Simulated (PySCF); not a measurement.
# C9H17N: results and run times by method

C9H17N (SMILES CNC12CCCC1CCC2) has 27 atoms, and is taken here as neutral and with spin multiplicity 1. An NMR calculation at the PBE0/pcSseg-1 level (255 basis functions) needed 2.6 min in PySCF, on 1 thread of an AMD EPYC. Every run below took under five minutes.

Neighbour distances: C–N 1.44 to 1.46 Å, C–C 1.52 to 1.57 Å, N–H 1.02 Å, C–H 1.10 to 1.11 Å. NMR calculations, run with PySCF 2.14.0 (with in-house routines). Settings: pcSseg-1 (255 functions); density fitting. Each run used 1 thread of an AMD EPYC.
- PBE0 (also field gradients): 2.6 min; mean C shielding 143.9 ppm, mean H shielding 29.80 ppm, HOMO–LUMO gap 7.49 eV
- ωB97X-D: 3.7 min; mean C shielding 144.2 ppm, mean H shielding 29.95 ppm, HOMO–LUMO gap 11.20 eV

No cost ratio is given, since the runs differ in settings.

Times are wall-clock times, each measured once on a shared host, where other jobs can slow it. Results belong to these settings; their convergence is not shown here.
